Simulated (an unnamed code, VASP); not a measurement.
# TaPt2N3: results and run times by method

The system is a crystal of composition TaPt2N3. A relaxation of cell and atoms at the r²SCAN+rVV10 level (6 atoms, 12×12×4 k mesh) needed 80 min in VASP, with 1 MPI rank on an AMD EPYC (Zen 5).

Starting cell: 6 atoms, space group P-3m1, edges of 3.311, 3.311 and 6.962 Å, angles of 90°, 90° and 120°, 11.01 Å³ per atom. Relaxation of cell and atoms, computed with VASP 6.6.1. Settings: plane waves to 660 eV with PAW (N, Pt, Ta_pv); a 12×12×4 k mesh; no spin polarisation. r²SCAN+rVV10 took 80 min with 1 MPI rank on an AMD EPYC (Zen 5). Result: relaxed volume 11.29 Å³/atom, no gap.

The time of r²SCAN+rVV10 includes a first relaxation with PBE, which took 12 min.

Starting cell: 6 atoms, space group P1, edges of 3.362, 3.310 and 7.017 Å, angles of 89.6°, 89° and 119.7°, 11.30 Å³ per atom. Relaxation of cell and atoms, computed with the unnamed code. Further output: fields on a grid. Settings: plane waves to 420 eV with PAW; a 6×6×4 k mesh; no spin polarisation. PBEsol result: relaxed volume 12.46 Å³/atom, gap 0.10 eV.

Each step of the r²SCAN+rVV10 run was launched with `mpirun -np 1 vasp_std > vasp.out`.

Times are wall-clock times, each measured once on a shared host, where other jobs can slow it. The unnamed code was a development build of December 2026. Gaps are read on the k mesh, which can miss the band edges. Results belong to these settings; their convergence is not shown here.
